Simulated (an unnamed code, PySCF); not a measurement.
How long does CCSD(T) take for C4H11GeP?

C4H11GeP (SMILES C=C[P]([GeH3])CC) has 17 atoms, and is taken here as neutral and with spin multiplicity 1. A run at the CCSD(T)/def2-SVP level (161 basis functions) took 12 s in the unnamed code, on 4 threads of an Intel Xeon 6975P-C (Granite Rapids).

Neighbour distances include: Ge–P 2.32 Å, C–P 1.82 to 1.87 Å, C–C 1.32 to 1.52 Å, Ge–H 1.50 to 1.51 Å. TDDFT calculations with polarisability, computed with PySCF 2.14.0 (with in-house routines). Settings: def2-SVPD (230 functions); density fitting. Each one ran with 1 thread of an Arm Neoverse V2.

Method  Lowest singlet excitation (eV)  HOMO–LUMO gap (eV)  Notes
OPBE    4.60                            4.24                1 singlet
PBE0    5.07                            6.09                6 singlets and 2 triplets

Another geometry was used too. Neighbour distances include: Ge–P 2.33 Å, C–P 1.82 to 1.87 Å, C–C 1.34 to 1.53 Å, Ge–H 1.54 Å. Single points, run with the unnamed code. Hardware for each run: 4 threads of an Intel Xeon 6975P-C (Granite Rapids).

Method   Basis                       Energy (hartree)  Correlation energy (hartree)  Wall time  Notes
MP2      def2-TZVPP (368 functions)  −2575.12498       −1.10137                      9.3 s      18 frozen orbitals
CCSD(T)  def2-SVP (161 functions)    −2574.49136       −1.02329                      12 s       18 frozen orbitals

No ratio is drawn from the two times, since the runs differ in settings.

Neighbour distances include: Ge–P 2.32 Å, C–P 1.82 to 1.87 Å, C–C 1.32 to 1.52 Å, Ge–H 1.50 to 1.51 Å. Single point, computed with the unnamed code. Settings: def2-SVP (161 functions); no search from other starts. r²SCAN-D4 took 1.1 s on 4 threads of an Intel Xeon 6975P-C (Granite Rapids). Result: energy −2576.75627 hartree.

The CCSD(T)/def2-SVP run was launched with:
    dft run input.yaml --threads 4 --pin off --max-ram 7830MiB --events-out events.jsonl --progress --plain --runs-dir runs

Times are wall-clock times, each measured once on a shared host, where other jobs can slow it. The times of the unnamed code are those of a development build of December 2026. Unless noted, its times include a search for a lower state from other starts. Results belong to these settings; their convergence is not shown here.
